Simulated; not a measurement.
The cost of calculations on CH6NSbSi

CH6NSbSi (SMILES C1[NH][SbH][SiH2]1) has 10 atoms, and is taken here as neutral and with spin multiplicity 1. A run at the CCSD(T)/def2-TZVPP level (238 basis functions) needed 3.0 min, on 4 threads of an Arm Neoverse V1. Every run below took under five minutes.

Neighbour distances include: Si–Sb 2.57 Å, Sb–N 2.09 Å, Si–C 1.91 Å, C–N 1.48 Å. Single points, run with an electronic-structure code. Settings: core potential. Each one ran with 4 threads of an Arm Neoverse V1.

Method     Basis                       Energy (hartree)  Correlation energy (hartree)  HOMO–LUMO gap (eV)  Dipole (D)  Wall time  Notes
PBE-D4     def2-TZVPP (238 functions)  −625.96467        –                             3.09                0.92        2.7 s      also forces
r²SCAN-D4  def2-TZVPP (238 functions)  −626.24459        –                             3.51                0.99        5.5 s      also forces
PBE0-D4    def2-TZVPP (238 functions)  −626.01058        –                             5.07                –           3.7 s
ωB97M-V    def2-TZVPP (238 functions)  −626.12081        –                             8.93                1.11        14 s       also forces
ωB97X-V    def2-TZVPP (238 functions)  −626.13663        –                             9.25                –           12 s
B2PLYP     def2-TZVPP (238 functions)  −625.81577        –                             –                   –           7.0 s      11 frozen orbitals
MP2        def2-QZVPP (446 functions)  −625.16067        −1.13506                      –                   –           27 s       11 frozen orbitals
CCSD(T)    def2-TZVPP (238 functions)  −624.93066        −0.92066                      –                   –           3.0 min    11 frozen orbitals

On like hardware and at like settings, r²SCAN-D4/def2-TZVPP took about 2.1 times as long as PBE-D4/def2-TZVPP, and ωB97M-V/def2-TZVPP about 5.1 times. No ratio to PBE-D4/def2-TZVPP is drawn for the other higher levels, since the runs differ in settings.

The CCSD(T)/def2-TZVPP run was launched with:
    dft run in.yaml --threads 4 --pin off --events-out ev --progress --plain --max-ram 10444MiB

Times are wall-clock times, each measured once on a shared host, where other jobs can slow it. The program was a development build of December 2026, and later builds may differ in speed. Unless noted, its times include a search for a lower state from other starts. The results hold for the settings shown, and need not be converged.
